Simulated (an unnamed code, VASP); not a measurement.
# Timings for BaSrI4: r²SCAN

The system is a crystal of composition BaSrI4. A relaxation of cell and atoms at the r²SCAN+rVV10 level (6 atoms, 4×4×4 k mesh) finished in 98 min in VASP, with 1 MPI rank on an Intel Xeon.

Starting cell: 6 atoms, space group I-4, edges of 6.898 Å, angles of 109.1°, 109.1° and 110.3°, 42.11 Å³ per atom. Relaxation of cell and atoms, run with VASP 6.6.1. Settings: plane waves to 550 eV with PAW (Ba_sv, I, Sr_sv); a 4×4×4 k mesh; no spin polarisation. r²SCAN+rVV10 took 98 min with 1 MPI rank on an Intel Xeon. Result: relaxed volume 43.94 Å³/atom, gap 2.63 eV.

The time of r²SCAN+rVV10 includes a first relaxation with PBE, which took 25 min.

Starting cell: 6 atoms, edges of 6.925, 6.893 and 6.792 Å, angles of 109°, 108.9° and 110.9°, 41.37 Å³ per atom. Relaxation of cell and atoms, computed with the unnamed code. Settings: plane waves to 420 eV with PAW; a 4×4×4 k mesh; no spin polarisation; PBEsol. Result: relaxed volume 54.66 Å³/atom, gap 3.93 eV.

Each step of the r²SCAN+rVV10 run was launched with `mpirun -np 1 vasp_std > vasp.out`.

Times are wall-clock times, each measured once on a host shared with other jobs, which makes it rough. Gaps are read on the k mesh, which can miss the band edges. Results belong to these settings; their convergence is not shown here.
